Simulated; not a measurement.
# Sn7O15F: results and run times by method

The system is a supercell of composition Sn7O15F with a charge of −3 per cell. A run at the HSE06 level (23 atoms, 1×1×1 shifted k mesh) needed 16 s, on 8 threads of an Arm Neoverse V2, building on an earlier run. Every run below took under a minute.

Cell: 23 atoms, edges of 6.827, 6.827 and 6.476 Å, angles of 90°, 13.12 Å³ per atom. Single points with forces, run with an electronic-structure code. Settings: a 1×1×1 shifted k mesh; no spin polarisation. Hardware for each run: 8 threads of an Arm Neoverse V2.
- LDA (plane waves to 420 eV with PAW (an earlier set)): 1.9 s; gap 1.86 eV, largest force 0.578 eV/Å
- PBE (plane waves to 550 eV with PAW (an earlier set)): 2.5 s; gap 1.96 eV, largest force 0.033 eV/Å
- r²SCAN (plane waves to 500 eV with PAW (an earlier set)): 3.0 s; gap 2.45 eV, largest force 0.575 eV/Å
- HSE06 (plane waves to 420 eV with PAW (an earlier set); started from an earlier run; also populations and analysis of states): 16 s; gap 3.54 eV, largest force 0.877 eV/Å

No ratio to PBE is drawn for r²SCAN or HSE06, since the runs differ in settings. From LDA to HSE06 the gap goes from 1.86 to 3.54 eV.

The HSE06 run was launched with `dft run input.yaml --threads 8 --pin off --max-ram 18841MiB --backend cpu --events-out ev --progress --plain --runs-dir out`.

Each time is the wall time of a single run on a host shared with other jobs, which makes it rough. The times of the program are those of a development build of December 2026. Gaps lie between the cell's highest filled and lowest empty level on the k mesh. The 1×1×1 mesh is coarse, and a denser one would cost more. The results hold for the settings shown, and need not be converged.
